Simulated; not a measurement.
Timings for CH6GaNO2: r²SCAN50 and PBE-QIDH

CH6GaNO2 has 11 atoms, and is taken here with a charge of −1 and with spin multiplicity 2. A run at the PBE-QIDH/aug-cc-pVDZ level (182 basis functions) needed 30 s, on 4 threads of an Arm Neoverse V1. Every run below took under a minute.

Neighbour distances include: Ga–O 1.77 to 1.79 Å, Ga–N 1.81 Å, C–O 1.39 Å, O–H 0.92 Å. The geometry need not be a minimum. Single point, run with an electronic-structure code. Settings: x2c-TZVPPall (256 functions); unrestricted. r²SCAN50 took 22 s on 4 threads of an Arm Neoverse V1. Result: energy −2190.76267 hartree.

Another geometry was used too. Neighbour distances include: Ga–O 1.51 to 1.98 Å, Ga–N 2.09 Å, C–O 1.44 Å, N–H 1.00 Å. No bond of normal length joins CH4GaNO2, H and H, which come within 1.32 Å. The geometry need not be a minimum. Single point, run with an electronic-structure code. Settings: aug-cc-pVDZ (182 functions); unrestricted; density fitting. PBE-QIDH (13 frozen orbitals) took 30 s on 4 threads of an Arm Neoverse V1. Result: energy −2170.60869 hartree.

The PBE-QIDH/aug-cc-pVDZ run was launched with:
    dft run in.yaml --threads 4 --pin off --events-out ev --progress --plain --max-ram 10444MiB

Each time is the wall time of a single run on a host shared with other jobs, which makes it rough. The program was a development build of December 2026, and later builds may differ in speed. Unless noted, its times include a search for a lower state from other starts. The results hold for the settings shown, and need not be converged.
